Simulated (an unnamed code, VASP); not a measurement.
# CdSe: results and run times by method

The system is a crystal of composition CdSe. A relaxation of cell and atoms at the r²SCAN+rVV10 level (4 atoms, 6×6×6 k mesh) finished in 85 s in the unnamed code, on 2 threads of an Arm Neoverse V2.

Starting cell: 4 atoms, space group Cmcm, edges of 6.793, 6.793 and 3.918 Å, angles of 90°, 90° and 147°, 24.65 Å³ per atom. Relaxation of cell and atoms, run with the unnamed code. Further output: fields on a grid. Settings: plane waves to 500 eV with PAW; a 6×6×6 k mesh; no spin polarisation. r²SCAN+rVV10 took 85 s on 2 threads of an Arm Neoverse V2. Result: relaxed volume 24.70 Å³/atom, gap 0.36 eV.

Starting cell: 4 atoms, space group Cmcm, edges of 7.638, 7.638 and 3.952 Å, angles of 90°, 90° and 150.1°, 28.73 Å³ per atom. Relaxation of cell and atoms, computed with VASP 6.6.1. Settings: plane waves to 600 eV with PAW (Cd, Se); a 10×10×10 k mesh; no spin polarisation; PBE. Result: relaxed volume 28.85 Å³/atom, gap 0.18 eV.

A busy host probably lengthened the run of PBE.

The r²SCAN+rVV10 run was launched with `dft run input.yaml --threads 2 --pin off --max-ram 2211MiB --backend cpu --events-out ev --progress --plain --runs-dir out`.

Each time is the wall time of a single run on a host shared with other jobs, which makes it rough. The times of the unnamed code are those of a development build of December 2026. Gaps are read on the k mesh, which can miss the band edges. The results hold for the settings shown, and need not be converged.
